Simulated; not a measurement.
# C3H5BF2S at 2 levels of theory: results, times and hardware

C3H5BF2S (SMILES C=CSCB(F)F) has 12 atoms, and is taken here as neutral and with spin multiplicity 1. A run at the r²SCAN-D4/def2-SVP level (127 basis functions) finished in 1.9 s, on 2 threads of an Intel Xeon at 2.7 GHz. Every run below took under ten seconds.

Neighbour distances include: C–S 1.76 to 1.85 Å, B–F 1.31 Å, C–C 1.32 Å, B–C 1.58 Å. Single points, run with an electronic-structure code. Hardware for each run: 2 threads of an Intel Xeon at 2.7 GHz.

| Method | Basis | Energy (hartree) | Wall time | Notes |
| --- | --- | --- | --- | --- |
| r²SCAN-D4 | def2-SVP (127 functions) | −739.57109 | 1.9 s | no search from other starts |
| HF | STO-3G (44 functions) | −728.84285 | 0.31 s |  |

No cost ratio is given, since the runs differ in settings.

The r²SCAN-D4/def2-SVP run was launched with `dft run input.yaml --threads 2 --pin off --max-ram 4350MiB --events-out events.jsonl --progress --plain --runs-dir runs`.

Each time is the wall time of a single run on a shared host, where other jobs can slow it. The program was a development build of December 2026, and later builds may differ in speed. Unless noted, its times include a search for a lower state from other starts. Results belong to these settings; their convergence is not shown here.
